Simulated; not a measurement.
Timings for C3H11NSi: HF and r²SCAN

C3H11NSi (SMILES C[SiH2]C(C)N) has 16 atoms, and is taken here as neutral and with spin multiplicity 1. A run at the r²SCAN-D4/def2-SVP level (129 basis functions) finished in 6.3 s, on 2 threads of an AMD EPYC (Zen 3). Every run below took under ten seconds.

Neighbour distances include: Si–C 1.90 to 1.92 Å, C–N 1.46 Å, C–C 1.53 Å, Si–H 1.46 to 1.47 Å. Single points, run with an electronic-structure code. Each run used 2 threads of an AMD EPYC (Zen 3).

Method     Basis                     Energy (hartree)  HOMO–LUMO gap (eV)  Wall time  Notes
r²SCAN-D4  def2-SVP (129 functions)  −464.82485        6.33                6.3 s      no search from other starts
HF         STO-3G (40 functions)     −457.98501        –                   0.75 s

No ratio is drawn from the two times, since the runs differ in settings.

The r²SCAN-D4/def2-SVP run was launched with:
    dft run input.yaml --threads 2 --pin off --max-ram 5220MiB --events-out events.jsonl --progress --plain --runs-dir runs

Times are wall-clock times, each measured once on a shared host, where other jobs can slow it. The times of the program are those of a development build of December 2026. Unless noted, its times include a search for a lower state from other starts. The results hold for the settings shown, and need not be converged.
